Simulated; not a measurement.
# C3H: results and run times by method

C3H has 4 atoms, and is taken here with a charge of +1 and with spin multiplicity 3, which need not be its ground state. A run at the CCSD(T)/def2-QZVPP level (198 basis functions) took 73 s, on 2 threads of an Arm Neoverse N1. Every run below took under five minutes.

Neighbour distances: C–C 1.36 to 1.37 Å, C–H 1.09 Å. Single points, run with an electronic-structure code. Settings: unrestricted. Each one ran with 2 threads of an Arm Neoverse N1.

| Method | Basis | Energy (hartree) | Correlation energy (hartree) | Wall time | Notes |
| --- | --- | --- | --- | --- | --- |
| LDA | def2-TZVPP | −113.26735 | – | 0.88 s |  |
| PBE-D4 | def2-TZVPP | −114.20656 | – | 1.6 s |  |
| r²SCAN-D4 | def2-TZVPP | −114.29141 | – | 3.4 s |  |
| B3LYP-D4 | def2-TZVPP | −114.35440 | – | 2.3 s |  |
| PBE0-D4 | def2-SVP (47 functions) | −114.08655 | – | 1.1 s |  |
| ωB97M-V | def2-TZVPP | −114.31042 | – | 6.0 s |  |
| B2PLYP | def2-TZVPP | −114.25329 | – | 2.6 s | 3 frozen orbitals |
| CCSD(T) | def2-TZVPP | −114.09555 | −0.39607 | 7.6 s | 3 frozen orbitals |
| CCSD(T) | def2-QZVPP (198 functions) | −114.12206 | −0.41793 | 73 s | 3 frozen orbitals |

No ratio to PBE-D4/def2-TZVPP is drawn for the higher levels, because of different settings or searches for a lower state.

The CCSD(T)/def2-QZVPP run was launched with `dft run input.yaml --threads 2 --pin off --max-ram 5120MiB --backend cpu --events-out ev --progress --plain --runs-dir out`.

Each time is the wall time of a single run on a host shared with other jobs, which makes it rough. The program was a development build of December 2026, and later builds may differ in speed. Unless noted, its times include a search for a lower state from other starts. Results belong to these settings; their convergence is not shown here.
